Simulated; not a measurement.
# How long does CCSD(T) take for TiAl6?

TiAl6 has 7 atoms, and is taken here with a charge of −1 and with spin multiplicity 2. A run at the CCSD(T)/def2-SVPD level (178 basis functions) needed 3.5 min, on 4 threads of an Arm Neoverse V1, building on an earlier run. Every run below took under five minutes.

Neighbour distances: Ti–Al 2.61 to 2.77 Å, Al–Al 2.53 to 2.77 Å. Single points, computed with an electronic-structure code. Settings: unrestricted; no search from other starts; started from an earlier run. Hardware for each run: 4 threads of an Arm Neoverse V1.

| Method | Basis | Energy (hartree) | Correlation energy (hartree) | Wall time | Notes |
| --- | --- | --- | --- | --- | --- |
| LDA | def2-TZVPD (306 functions) | −2295.88364 | – | 16 s |  |
| PBE-D4 | def2-TZVPD (306 functions) | −2303.14679 | – | 28 s | also forces |
| r²SCAN-D4 | def2-TZVPD (306 functions) | −2303.94789 | – | 2.4 min |  |
| PBE0-D4 | def2-TZVPD (306 functions) | −2303.25333 | – | 59 s |  |
| B2PLYP | def2-TZVPD (306 functions) | −2303.20178 | – | 1.9 min | 35 frozen orbitals |
| MP2 | def2-TZVPD (306 functions) | −2300.64192 | −0.74707 | 71 s | 35 frozen orbitals |
| CCSD(T) | def2-SVPD (178 functions) | −2300.05437 | −0.76475 | 3.5 min | 35 frozen orbitals |

No ratio to PBE-D4/def2-TZVPD is drawn for the higher levels, since the runs differ in settings. ⟨S²⟩ of the unrestricted determinant reaches 3.54, against 0.75 for a pure spin state. The T1 diagnostic reaches 0.095, so coupled cluster is less dependable here than usual.

The CCSD(T)/def2-SVPD run was launched with `dft run in.yaml --threads 4 --pin off --events-out ev --progress --plain --max-ram 4787MiB`.

Each time is the wall time of a single run on a host shared with other jobs, which makes it rough. The times of the program are those of a development build of December 2026. The results hold for the settings shown, and need not be converged.
